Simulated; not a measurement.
# CH2FGe at 3 levels of theory: results, times and hardware

CH2FGe has 5 atoms, and is taken here with a charge of +1 and with spin multiplicity 1. A run at the CCSD(T)/def2-TZVPP level (138 basis functions) finished in 74 s, on 1 thread of an AMD EPYC (Zen 3). Every run below took under five minutes.

Neighbour distances: Ge–F 2.07 Å, Ge–C 1.97 Å, C–F 1.47 Å, C–H 1.10 Å. Single points, computed with an electronic-structure code. Hardware for each run: 1 thread of an AMD EPYC (Zen 3).
- PBE0 (def2-TZVPD, 149 functions; also forces): 10 s; energy −2215.46384 hartree, HOMO–LUMO gap 4.91 eV
- CCSD(T) (def2-TZVPP, 138 functions; 11 frozen orbitals): 74 s; energy −2214.23183 hartree, correlation energy −0.65609 hartree

No cost ratio is given, since the runs differ in settings.

Another geometry was used too. Neighbour distances: Ge–F 2.09 Å, Ge–C 2.00 Å, C–F 1.48 Å, C–H 1.10 Å. Single point, computed with an electronic-structure code. Settings: def2-SVP (70 functions); no search from other starts. r²SCAN-D4 took 2.4 s on 1 thread of an AMD EPYC (Zen 3). Result: energy −2215.36078 hartree.

The CCSD(T)/def2-TZVPP run was launched with `dft run input.yaml --threads 1 --pin off --max-ram 2610MiB --events-out events.jsonl --progress --plain --runs-dir runs`.

Each time is the wall time of a single run on a shared host, where other jobs can slow it. The program was a development build of December 2026, and later builds may differ in speed. Unless noted, its times include a search for a lower state from other starts. The results hold for the settings shown, and need not be converged.
